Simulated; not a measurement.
The cost of calculations on C10H10Cl2Mo

C10H10Cl2Mo (SMILES [Cl][Mo]12345678([Cl])([CH]9[CH]1[CH]2[CH]3[CH]94)[CH]1[CH]5[CH]6[CH]7[CH]18) has 23 atoms, and is taken here as neutral and with spin multiplicity 1. A run at the CCSD(T)/def2-TZVPP level (590 basis functions) finished in 2.0 min, on one NVIDIA H100 GPU and 11 threads of an AMD EPYC 7R13 (Zen 3).

Neighbour distances: Mo–Cl 2.44 Å, Mo–C 2.23 to 2.36 Å, C–C 1.40 to 1.43 Å, C–H 1.08 Å. Single points, run with an electronic-structure code. Settings: core potential. Each one ran with one NVIDIA H100 GPU and 11 threads of an AMD EPYC 7R13 (Zen 3).

Method      Basis                        Energy (hartree)  Correlation energy (hartree)  HOMO–LUMO gap (eV)  Dipole (D)  Wall time  Notes
LDA         def2-TZVPP (590 functions)   −1369.36939       –                             1.92                –           4.6 s
BLYP-D4     def2-TZVPP (590 functions)   −1375.82349       –                             2.01                –           4.6 s
B97M-V      def2-TZVPP (590 functions)   −1375.79079       –                             2.50                –           6.5 s
r²SCAN-D4   def2-TZVPP (590 functions)   −1375.75541       –                             2.31                6.50        8.0 s      also forces
HSE06-D4    def2-TZVPP (590 functions)   −1375.20062       –                             3.28                –           8.5 s
PBE0-D4     def2-TZVPP (590 functions)   −1375.24109       –                             4.05                –           7.5 s
r²SCAN0-D4  def2-TZVPP (590 functions)   −1375.65261       –                             4.30                –           8.0 s
PBE-QIDH    def2-TZVPP (590 functions)   −1374.94999       –                             –                   –           13 s       20 frozen orbitals
MP2         def2-QZVPP (1091 functions)  −1374.10531       −2.81129                      –                   –           18 s       20 frozen orbitals
RPA@PBE     def2-TZVPP (590 functions)   −1375.06176       −3.96413                      –                   –           17 s       20 frozen orbitals
CCSD(T)     def2-TZVPP (590 functions)   −1373.99990       −2.75098                      –                   –           2.0 min    20 frozen orbitals

No ratio to LDA/def2-TZVPP is drawn for the higher levels, because of different settings or a GPU on a shared host.

The CCSD(T)/def2-TZVPP run was launched with:
    dft run in.yaml --threads 11 --pin off --events-out ev --progress --plain --max-ram 174080MiB --backend cuda --devices 0, --max-vram 75GiB

Times are wall-clock times, each measured once on a shared host, where other jobs can slow it. The program was a development build of December 2026, and later builds may differ in speed. Unless noted, its times include a search for a lower state from other starts. Results belong to these settings; their convergence is not shown here.
